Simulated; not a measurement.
AlGeSiH6 at 3 levels of theory: results, times and hardware

AlGeSiH6 (SMILES [SiH3][Al+][GeH3]) has 9 atoms, and is taken here with a charge of +1 and with spin multiplicity 1. A run at the CCSD(T)/def2-TZVP level (158 basis functions) took 8.7 s, on 2 threads of an Intel Xeon 6975P-C (Granite Rapids). Every run below took under ten seconds.

Neighbour distances: Al–Ge 2.48 Å, Al–Si 2.47 Å, Ge–H 1.53 Å, Si–H 1.49 Å. Single points, run with an electronic-structure code. Each run used 2 threads of an Intel Xeon 6975P-C (Granite Rapids).

Method   Basis                       Energy (hartree)  Correlation energy (hartree)  HOMO–LUMO gap (eV)  Wall time  Notes
PBE0     def2-TZVPD (194 functions)  −2611.75798       –                             4.97                3.9 s      also forces
CCSD(T)  def2-TZVP (158 functions)   −2609.95252       −0.48468                      –                   8.7 s      19 frozen orbitals

No ratio is drawn from the two times, since the runs differ in settings.

Another geometry was used too. Neighbour distances: Al–Ge 2.42 Å, Al–Si 2.43 Å, Ge–H 1.51 Å, Si–H 1.48 Å. Single point, run with an electronic-structure code. Settings: def2-SVP (98 functions); no search from other starts. r²SCAN-D4 took 0.86 s on 2 threads of an Intel Xeon 6975P-C (Granite Rapids). Result: energy −2611.74268 hartree, HOMO–LUMO gap 3.89 eV.

The CCSD(T)/def2-TZVP run was launched with:
    dft run input.yaml --threads 2 --pin off --max-ram 4350MiB --events-out events.jsonl --progress --plain --runs-dir runs

Times are wall-clock times, each measured once on a host shared with other jobs, which makes it rough. The times of the program are those of a development build of December 2026. Unless noted, its times include a search for a lower state from other starts. The results hold for the settings shown, and need not be converged.
